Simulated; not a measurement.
# KNbCl6 at 2 levels of theory: results, times and hardware

The system is a crystal of composition KNbCl6. A relaxation of cell and atoms at the r²SCAN+rVV10 level (8 atoms, 8×4×4 k mesh) finished in 3.7 min, on 4 threads of an Arm Neoverse V1. Every run below took under ten minutes.

Starting cell: 8 atoms, space group Amm2, edges of 3.392, 8.759 and 8.759 Å, angles of 61.8°, 90° and 90°, 28.68 Å³ per atom. Relaxation of cell and atoms, computed with an electronic-structure code. Further output: fields on a grid. Settings: plane waves to 500 eV with PAW; an 8×4×4 k mesh; no spin polarisation. r²SCAN+rVV10 took 3.7 min on 4 threads of an Arm Neoverse V1. Result: relaxed volume 27.59 Å³/atom, gap 0.13 eV.

Starting cell: 8 atoms, edges of 5.067, 5.067 and 9.596 Å, angles of 90°, 90° and 89.5°, 30.79 Å³ per atom. Relaxation of cell and atoms, run with an electronic-structure code. Settings: plane waves to 420 eV with PAW; a 4×4×2 k mesh; no spin polarisation. PBEsol took 5.6 min on 4 threads of an Intel Xeon at 2.5 GHz (Skylake/Cascade Lake). Result: relaxed volume 32.96 Å³/atom, gap 0.82 eV.

The r²SCAN+rVV10 run was launched with `dft run input.yaml --threads 4 --pin off --max-ram 4608MiB --backend cpu --events-out ev --progress --plain --runs-dir out`.

Each time is the wall time of a single run on a shared host, where other jobs can slow it. The program was a development build of December 2026, and later builds may differ in speed. Gaps are read on the k mesh, which can miss the band edges. The results hold for the settings shown, and need not be converged.
